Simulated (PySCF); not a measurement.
# How long does PBE0 take for C4H8BrGa?

C4H8BrGa (SMILES [Br][Ga]1[CH2]CC[CH2]1) has 14 atoms, and is taken here as neutral and with spin multiplicity 1. An NMR calculation at the PBE0/pcSseg-1 level (190 basis functions) needed 31 s in PySCF, on 1 thread of an Arm Neoverse V1.

Neighbour distances: Ga–Br 2.32 Å, Ga–C 2.07 Å, C–C 1.53 to 1.55 Å, C–H 1.09 to 1.10 Å. NMR calculations with field gradients, computed with PySCF 2.14.0 (with in-house routines). Settings: density fitting. Each run used 1 thread of an Arm Neoverse V1.

| Method | Basis | Mean C shielding (ppm) | Mean H shielding (ppm) | HOMO–LUMO gap (eV) | Wall time |
| --- | --- | --- | --- | --- | --- |
| CAM-B3LYP | def2-SVPD (223 functions) | 169.0 | 30.47 | 7.96 | 60 s |
| PBE0 | pcSseg-1 (190 functions) | 160.5 | 30.29 | 5.78 | 31 s |

No cost ratio is given, since the runs differ in settings.

Each time is the wall time of a single run on a shared host, where other jobs can slow it. The results hold for the settings shown, and need not be converged.
